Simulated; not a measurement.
# C2H5Cl3Si at 2 levels of theory: results, times and hardware

C2H5Cl3Si has 11 atoms, and is taken here with a charge of +1 and with spin multiplicity 2. A run at the MP2/cc-pVTZ level (266 basis functions) finished in 2.3 min, on 4 threads of an Arm Neoverse V1. Every run below took under five minutes.

Neighbour distances: Si–Cl 2.05 to 2.06 Å, Si–C 1.86 Å, C–C 1.53 Å, C–H 1.10 Å. Single point, computed with an electronic-structure code. Settings: def2-SVPD (185 functions); unrestricted. PBE0 took 65 s on 2 threads of an Arm Neoverse V2. Result: energy −1747.86341 hartree.

Another geometry was used too. Neighbour distances: Si–Cl 2.04 Å, Si–C 1.85 Å, C–C 1.53 Å, C–H 1.09 to 1.10 Å. Single point, run with an electronic-structure code. Settings: cc-pVTZ (266 functions); unrestricted. MP2 (22 frozen orbitals) took 2.3 min on 4 threads of an Arm Neoverse V1. Result: energy −1746.97574 hartree, correlation energy −1.00826 hartree.

The MP2/cc-pVTZ run was launched with `dft run in.yaml --threads 4 --pin off --events-out ev --progress --plain --max-ram 11315MiB`.

Times are wall-clock times, each measured once on a shared host, where other jobs can slow it. The program was a development build of December 2026, and later builds may differ in speed. Unless noted, its times include a search for a lower state from other starts. Results belong to these settings; their convergence is not shown here.
